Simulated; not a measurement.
# How long does B3LYP take for C5H8N2O?

C5H8N2O (SMILES Nc1ccccn1.O) has 16 atoms, and is taken here as neutral and with spin multiplicity 1. A geometry optimisation at the B3LYP-D4/def2-TZVP level (296 basis functions) finished in 88 s, on 4 threads of an Arm Neoverse V1. Every run below took under five minutes.

Neighbour distances at the start include: C–N 1.34 to 1.36 Å, C–C 1.39 to 1.43 Å, O–H 0.98 to 1.01 Å, N–H 1.02 to 1.04 Å. No bond of normal length joins C5H6N2 and H2O, which come within 1.82 Å. Geometry optimisations, computed with an electronic-structure code.
- PBE-D4 (def2-SVP, 152 functions): 22 s on 4 threads of an Arm Neoverse V2; energy −379.37461 hartree, dipole 2.31 D
- r²SCAN-D4 (def2-TZVP, 296 functions): 93 s on 4 threads of an Arm Neoverse V1; energy −380.03467 hartree, dipole 2.22 D
- HF (6-31G*, 136 functions): 31 s on 4 threads of an Arm Neoverse V2; energy −377.75925 hartree, dipole 2.51 D
- B3LYP-D4 (def2-TZVP, 296 functions): 88 s on 4 threads of an Arm Neoverse V1; energy −380.27162 hartree, dipole 2.27 D
- PBE0-D4 (def2-TZVP, 296 functions): 78 s on 4 threads of an Arm Neoverse V2; energy −379.81456 hartree, dipole 2.26 D

No ratio to PBE-D4/def2-SVP is drawn for r²SCAN-D4/def2-TZVP, B3LYP-D4/def2-TZVP or PBE0-D4/def2-TZVP, since the runs differ in hardware or settings.

The B3LYP-D4/def2-TZVP run was launched with `dft run input.yaml --threads 4 --pin off --max-ram 10240MiB --backend cpu --events-out ev --progress --plain --runs-dir out`.

Each time is the wall time of a single run on a shared host, where other jobs can slow it. The times of the program are those of a development build of December 2026. Unless noted, its times include a search for a lower state from other starts. Results belong to these settings; their convergence is not shown here.
